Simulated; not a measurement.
C32H26: results and run times by method

C32H26 has 58 atoms, and is taken here with a charge of +1 and with spin multiplicity 2. A run at the PBE0-D4/def2-TZVP level (1148 basis functions) took 31 s, on one NVIDIA H100 GPU and 2 threads of an AMD EPYC 7R13 (Zen 3). Every run below took under a minute.

Neighbour distances: C–C 1.34 to 1.46 Å, C–H 1.09 to 1.10 Å. Single points, run with an electronic-structure code. Settings: def2-TZVP (1148 functions); unrestricted; no search from other starts; density fitting. Each run used one NVIDIA H100 GPU and 2 threads of an AMD EPYC 7R13 (Zen 3).

Method   Energy (hartree)  Wall time  Notes
PBE-D4   −1233.69978       20 s       started from an earlier run
PBE0-D4  −1233.79271       31 s

No ratio is drawn from the two times, since the runs differ in settings.

The PBE0-D4 run was launched with:
    dft run in.yaml --threads 2 --pin off --events-out ev --progress --plain --max-ram 32768MiB --backend cuda --devices 0, --max-vram 18GiB

Each time is the wall time of a single run on a shared host, where other jobs can slow it. Other jobs may have used the GPU too. The times of the program are those of a development build of December 2026. The results hold for the settings shown, and need not be converged.
